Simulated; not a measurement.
# Timings for CH4CaSi: HF and r²SCAN

CH4CaSi has 7 atoms, and is taken here as neutral and with spin multiplicity 1. A run at the r²SCAN-D4/def2-SVP level (76 basis functions) took 1.4 s, on 2 threads of an Arm Neoverse V2. Every run below took under ten seconds.

Neighbour distances include: Ca–Si 2.71 Å, Ca–C 2.45 Å, Si–C 1.82 Å, Ca–H 1.80 Å. Single points, run with an electronic-structure code. Each one ran with 2 threads of an Arm Neoverse V2.
- r²SCAN-D4 (def2-SVP, 76 functions; no search from other starts): 1.4 s; energy −1007.20438 hartree
- HF (STO-3G, 31 functions): 0.10 s; energy −995.13583 hartree

No ratio is drawn from the two times, since the runs differ in settings.

The r²SCAN-D4/def2-SVP run was launched with `dft run input.yaml --threads 2 --pin off --max-ram 4350MiB --events-out events.jsonl --progress --plain --runs-dir runs`.

Each time is the wall time of a single run on a shared host, where other jobs can slow it. The times of the program are those of a development build of December 2026. Unless noted, its times include a search for a lower state from other starts. Results belong to these settings; their convergence is not shown here.
